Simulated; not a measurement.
# What PBE0 and CCSD(T) cost for BSbH2

BSbH2 has 4 atoms, and is taken here as neutral and with spin multiplicity 3, which need not be its ground state. A run at the CCSD(T)/def2-TZVPP level (109 basis functions) took 25 s, on 1 thread of an Arm Neoverse V1. Every run below took under a minute.

Neighbour distances: B–Sb 2.22 Å, B–H 1.21 Å. Single points, computed with an electronic-structure code. Settings: unrestricted; core potential. Each run used 1 thread of an Arm Neoverse V1.
- PBE0 (def2-TZVPD, 111 functions; also forces): 5.1 s; energy −266.21696 hartree, dipole 0.18 D
- CCSD(T) (def2-TZVPP, 109 functions; 5 frozen orbitals): 25 s; energy −265.51965 hartree, correlation energy −0.42835 hartree

No ratio is drawn from the two times, since the runs differ in settings.

The CCSD(T)/def2-TZVPP run was launched with `dft run input.yaml --threads 1 --pin off --max-ram 2610MiB --events-out events.jsonl --progress --plain --runs-dir runs`.

Each time is the wall time of a single run on a host shared with other jobs, which makes it rough. The program was a development build of December 2026, and later builds may differ in speed. Unless noted, its times include a search for a lower state from other starts. Results belong to these settings; their convergence is not shown here.
